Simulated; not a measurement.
C2H9AlOSi: results and run times by method

C2H9AlOSi has 14 atoms, and is taken here with a charge of +1 and with spin multiplicity 2. A run at the PBE0-DH/cc-pVDZ level (123 basis functions) took 25 s, on 4 threads of an Arm Neoverse V1. Every run below took under a minute.

Neighbour distances include: Al–O 1.70 Å, Si–C 1.86 Å, Al–C 1.94 to 1.95 Å, Si–H 1.49 Å. Single point with forces, run with an electronic-structure code. Settings: def2-TZVPP (303 functions); restricted open-shell. revPBE0 took 22 s on 4 threads of an Arm Neoverse V1. Result: energy −688.40534 hartree.

Another geometry was used too. Neighbour distances include: Al–O 1.94 Å, Si–C 2.10 Å, Al–C 1.74 to 1.80 Å, Si–H 1.16 to 1.51 Å. No bond of normal length joins C2H8AlOSi and H, which come within 1.81 Å. The geometry need not be a minimum. Single point with forces, run with an electronic-structure code. Settings: cc-pVDZ (123 functions); unrestricted. PBE0-DH (13 frozen orbitals) took 25 s on 4 threads of an Arm Neoverse V1. Result: energy −687.83624 hartree.

The PBE0-DH/cc-pVDZ run was launched with:
    dft run in.yaml --threads 4 --pin off --events-out ev --progress --plain --max-ram 10444MiB

Each time is the wall time of a single run on a host shared with other jobs, which makes it rough. The times of the program are those of a development build of December 2026. Unless noted, its times include a search for a lower state from other starts. The results hold for the settings shown, and need not be converged.
